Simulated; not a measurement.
CF2I: results and run times by method

CF2I has 4 atoms, and is taken here with a charge of +1 and with spin multiplicity 1. A run at the CCSD(T)/def2-TZVPP level (143 basis functions) took 19 s, on 2 threads of an Intel Xeon Platinum 8259CL (Cascade Lake).

Neighbour distances: I–F 1.89 Å, C–I 2.03 Å, C–F 1.21 Å. Single points, run with an electronic-structure code. Settings: def2-TZVPP (143 functions); core potential. Each one ran with 2 threads of an Intel Xeon Platinum 8259CL (Cascade Lake).

Method     Energy (hartree)  Correlation energy (hartree)  HOMO–LUMO gap (eV)  Wall time  Notes
PBE-D4     −534.89726        –                             –                   1.3 s
r²SCAN-D4  −535.13545        –                             –                   2.1 s
B3LYP-D4   −535.21175        –                             –                   1.7 s
PBE0-D4    −534.89051        –                             5.06                1.8 s
ωB97M-V    −535.02924        –                             –                   5.0 s
CCSD(T)    −534.16019        −1.16426                      –                   19 s       7 frozen orbitals

At the same numerical settings on the same kind of machine, r²SCAN-D4 took about 1.7 times as long as PBE-D4, ωB97M-V about 3.9 times and CCSD(T) about 14 times.

The CCSD(T) run was launched with:
    dft run in.yaml --threads 2 --pin off --events-out ev --progress --plain --max-ram 4352MiB

Times are wall-clock times, each measured once on a shared host, where other jobs can slow it. The times of the program are those of a development build of December 2026. Unless noted, its times include a search for a lower state from other starts. Results belong to these settings; their convergence is not shown here.
